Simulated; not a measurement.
# Timings for C3HAlNa: PBE0, CCSD(T) and more

C3HAlNa (SMILES [Al][C]1[C]2[CH][Na]12) has 6 atoms, and is taken here as neutral and with spin multiplicity 2. A run at the CCSD(T)/def2-SVP level (80 basis functions) needed 14 s, on 1 thread of an Intel Xeon 6975P-C (Granite Rapids).

Neighbour distances: Al–C 1.92 Å, Na–C 2.35 to 2.67 Å, C–C 1.30 to 1.32 Å, C–H 1.09 Å. Single points, computed with an electronic-structure code. Settings: unrestricted. Each one ran with 1 thread of an Intel Xeon 6975P-C (Granite Rapids).
- PBE0 (def2-TZVPD, 198 functions; also forces): 19 s; energy −519.20781 hartree, dipole 6.73 D
- MP2 (def2-TZVPP, 181 functions; 9 frozen orbitals): 60 s; energy −518.54915 hartree, correlation energy −0.65146 hartree
- CCSD(T) (def2-SVP, 80 functions; 9 frozen orbitals): 14 s; energy −518.08371 hartree, correlation energy −0.45753 hartree

No ratio to PBE0/def2-TZVPD is drawn for MP2/def2-TZVPP or CCSD(T)/def2-SVP, since the runs differ in settings. ⟨S²⟩ of the unrestricted determinant reaches 0.90, against 0.75 for a pure spin state.

The CCSD(T)/def2-SVP run was launched with `dft run input.yaml --threads 1 --pin off --max-ram 2610MiB --events-out events.jsonl --progress --plain --runs-dir runs`.

Each time is the wall time of a single run on a shared host, where other jobs can slow it. The program was a development build of December 2026, and later builds may differ in speed. Unless noted, its times include a search for a lower state from other starts. Results belong to these settings; their convergence is not shown here.
